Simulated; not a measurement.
# The cost of calculations on C2H9GaGeO

C2H9GaGeO has 14 atoms, and is taken here as neutral and with spin multiplicity 1. A run at the CCSD(T)/def2-SVP level (151 basis functions) needed 34 s, on 4 threads of an Arm Neoverse V2. Every run below took under a minute.

Neighbour distances include: Ge–O 1.80 Å, Ga–O 2.22 Å, Ge–C 1.94 Å, Ga–C 1.97 Å. Single points, computed with an electronic-structure code. Each one ran with 4 threads of an Arm Neoverse V2.

| Method | Basis | Energy (hartree) | Correlation energy (hartree) | HOMO–LUMO gap (eV) | Dipole (D) | Wall time | Notes |
| --- | --- | --- | --- | --- | --- | --- | --- |
| BLYP-D4 | def2-TZVPP (315 functions) | −4158.83233 | – | 4.21 | – | 3.5 s |  |
| revPBE-D4 | def2-TZVPP (315 functions) | −4158.43013 | – | 4.30 | – | 3.5 s |  |
| B97M-V | def2-TZVPP (315 functions) | −4157.98337 | – | 4.66 | – | 15 s |  |
| r²SCAN-D4 | def2-TZVPP (315 functions) | −4158.64984 | – | 4.77 | 3.00 | 8.5 s | also forces |
| HSE06-D4 | def2-TZVPP (315 functions) | −4158.05371 | – | 5.50 | – | 6.5 s |  |
| PBE0-D4 | def2-TZVPP (315 functions) | −4158.06338 | – | 6.27 | – | 6.0 s |  |
| ωB97X-V | def2-TZVPP (315 functions) | −4158.34260 | – | 10.55 | – | 14 s |  |
| B2PLYP | def2-TZVPP (315 functions) | −4157.89126 | – | – | – | 11 s | 21 frozen orbitals |
| MP2 | def2-TZVPP (315 functions) | −4155.58891 | −1.08958 | – | – | 7.5 s | 21 frozen orbitals |
| RPA@PBE | def2-TZVPP (315 functions) | −4156.16866 | −1.76449 | – | – | 11 s | 21 frozen orbitals |
| CCSD(T) | def2-SVP (151 functions) | −4154.79698 | −0.99220 | – | – | 34 s | 21 frozen orbitals |

At the same numerical settings on the same kind of machine, B2PLYP/def2-TZVPP took about 3.0 times as long as BLYP-D4/def2-TZVPP, MP2/def2-TZVPP about 2.2 times and RPA@PBE/def2-TZVPP about 3.2 times. No ratio to BLYP-D4/def2-TZVPP is drawn for r²SCAN-D4/def2-TZVPP or CCSD(T)/def2-SVP, since the runs differ in settings.

The CCSD(T)/def2-SVP run was launched with `dft run in.yaml --threads 4 --pin off --events-out ev --progress --plain --max-ram 10444MiB`.

Times are wall-clock times, each measured once on a shared host, where other jobs can slow it. The program was a development build of December 2026, and later builds may differ in speed. Unless noted, its times include a search for a lower state from other starts. Results belong to these settings; their convergence is not shown here.
